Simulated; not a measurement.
How long does r²SCAN take for CdTl2GeTe4?

The system is a crystal of composition CdTl2GeTe4. A run at the r²SCAN level (8 atoms, 6×6×6 k mesh) took 56 s, on 2 threads of an Arm Neoverse V2.

Cell: 8 atoms, space group I-42m, edges of 6.946 Å, angles of 105.2°, 105.2° and 118.5°, 31.64 Å³ per atom. Single points with forces, stress and bands on a path, computed with an electronic-structure code. Settings: a 6×6×6 k mesh; no spin polarisation. Each run used 2 threads of an Arm Neoverse V2.

Method  Basis        Gap (eV)  Pressure (GPa)  Largest force (eV/Å)  Wall time
PBE     PAW, 420 eV  0.29      1.8             0.212                 26 s
r²SCAN  PAW, 500 eV  0.55      0.9             0.029                 56 s

No cost ratio is given, since the runs differ in settings.

The r²SCAN run was launched with:
    dft run input.yaml --threads 2 --pin off --max-ram 3686MiB --backend cpu --events-out ev --progress --plain --runs-dir out

Times are wall-clock times, each measured once on a host shared with other jobs, which makes it rough. The times of the program are those of a development build of December 2026. Gaps are read on the k mesh, which can miss the band edges. The results hold for the settings shown, and need not be converged.
